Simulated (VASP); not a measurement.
# WGa at 2 levels of theory: results, times and hardware

The system is a crystal of composition WGa. A relaxation of cell and atoms at the r²SCAN+U level (2 atoms, 12×12×10 k mesh) finished in 88 min in VASP, with 2 MPI ranks on an Intel Xeon Platinum 8259CL (Cascade Lake).

Starting cell: 2 atoms, space group P-6m2, edges of 3.305, 3.305 and 3.226 Å, angles of 90°, 90° and 60°, 15.26 Å³ per atom. Relaxation of cell and atoms, run with VASP 6.6.1. Settings: plane waves to 600 eV with PAW (Ga_d, W_sv); a 12×12×10 k mesh; no spin polarisation. r²SCAN+U (U = 1.68 eV on W) took 88 min with 2 MPI ranks on an Intel Xeon Platinum 8259CL (Cascade Lake). Result: relaxed volume 15.54 Å³/atom, no gap.

The time of r²SCAN+U includes a first step with PBE, which took 76 s. A busy host probably lengthened the run of r²SCAN+U.

Another cell: 2 atoms, space group P-6m2, edges of 3.284, 3.284 and 3.204 Å, angles of 90°, 90° and 120°, 14.96 Å³ per atom. Single point with forces, stress and fields on a grid, run with VASP 6.6.1. Settings: plane waves to 520 eV with PAW (Ga_d, W_sv); a 12×12×10 k mesh; no spin polarisation. PBEsol took 69 s with 1 MPI rank on an AMD EPYC 7R13 (Zen 3). Result: no gap, pressure 20.2 GPa.

Each step of the r²SCAN+U run was launched with `mpirun -np 2 vasp_std > vasp.out`.

Each time is the wall time of a single run on a shared host, where other jobs can slow it. Results belong to these settings; their convergence is not shown here.
